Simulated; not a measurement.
The cost of calculations on BHOBrCl

BHOBrCl has 5 atoms, and is taken here as neutral and with spin multiplicity 1. A run at the CCSD(T)/def2-TZVPP level (166 basis functions) finished in 15 s, on 2 threads of an Intel Xeon 6975P-C (Granite Rapids). Every run below took under a minute.

Neighbour distances: B–Cl 1.67 Å, B–O 1.21 Å, Br–H 1.43 Å. No bond of normal length joins BOCl and HBr, which come within 1.95 Å. Single points, run with an electronic-structure code. Each run used 2 threads of an Intel Xeon 6975P-C (Granite Rapids).

Method     Basis                       Energy (hartree)  Correlation energy (hartree)  HOMO–LUMO gap (eV)  Wall time  Notes
BLYP-D4    def2-TZVPP (166 functions)  −3135.18899       –                             –                   0.80 s
PBE-D4     def2-TZVPP (166 functions)  −3134.48378       –                             –                   0.80 s
B97M-V     def2-TZVPP (166 functions)  −3134.57977       –                             –                   3.0 s
r²SCAN-D4  def2-TZVPP (166 functions)  −3135.07340       –                             –                   1.6 s
HF         STO-3G (38 functions)       −3098.09776       –                             –                   0.10 s
B3LYP-D4   def2-TZVPP (166 functions)  −3135.22713       –                             –                   1.5 s
PBE0-D4    def2-TZVPP (166 functions)  −3134.60768       –                             7.51                1.2 s
ωB97M-V    def2-TZVPP (166 functions)  −3134.97606       –                             –                   3.5 s
B2PLYP     def2-TZVPP (166 functions)  −3134.59283       –                             –                   2.1 s      16 frozen orbitals
MP2        def2-QZVPP (303 functions)  −3133.41557       −1.16138                      –                   7.0 s      16 frozen orbitals
RPA@PBE    def2-TZVPP (166 functions)  −3133.37045       −1.23140                      –                   1.9 s      16 frozen orbitals
CCSD(T)    def2-TZVPP (166 functions)  −3133.04108       −0.85387                      –                   15 s       16 frozen orbitals

With matching settings and hardware, B2PLYP/def2-TZVPP took about 0.69 times as long as B97M-V/def2-TZVPP, RPA@PBE/def2-TZVPP about 0.62 times and CCSD(T)/def2-TZVPP about 4.8 times. A ratio under one can come from fewer iterations or a quieter host. No ratio to B97M-V/def2-TZVPP is drawn for MP2/def2-QZVPP, since the runs differ in settings.

The CCSD(T)/def2-TZVPP run was launched with:
    dft run in.yaml --threads 2 --pin off --events-out ev --progress --plain --max-ram 4352MiB

Times are wall-clock times, each measured once on a shared host, where other jobs can slow it. The program was a development build of December 2026, and later builds may differ in speed. Unless noted, its times include a search for a lower state from other starts. Results belong to these settings; their convergence is not shown here.
